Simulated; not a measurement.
# CH4BOSi at 6 levels of theory: results, times and hardware

CH4BOSi has 8 atoms, and is taken here with a charge of +1 and with spin multiplicity 1. A run at the CCSD(T)/def2-TZVPP level (191 basis functions) finished in 33 s, on 2 threads of an Arm Neoverse V2. Every run below took under a minute.

Neighbour distances include: Si–O 1.97 Å, Si–C 1.80 Å, B–C 1.39 Å, O–H 0.97 Å. Single points, run with an electronic-structure code. Settings: def2-TZVPP (191 functions). Hardware for each run: 2 threads of an Arm Neoverse V2.
- PBE-D4: 1.6 s; energy −429.49415 hartree
- r²SCAN-D4: 3.1 s; energy −429.70387 hartree
- B3LYP-D4: 2.4 s; energy −429.85219 hartree
- PBE0-D4: 2.2 s; energy −429.52648 hartree, HOMO–LUMO gap 5.07 eV
- ωB97M-V: 7.0 s; energy −429.74511 hartree
- CCSD(T) (8 frozen orbitals): 33 s; energy −429.08055 hartree, correlation energy −0.64043 hartree

With matching settings and hardware, r²SCAN-D4 took about 1.9 times as long as PBE-D4, ωB97M-V about 4.4 times and CCSD(T) about 21 times.

The CCSD(T) run was launched with `dft run in.yaml --threads 2 --pin off --events-out ev --progress --plain --max-ram 4352MiB`.

Times are wall-clock times, each measured once on a shared host, where other jobs can slow it. The times of the program are those of a development build of December 2026. Unless noted, its times include a search for a lower state from other starts. Results belong to these settings; their convergence is not shown here.
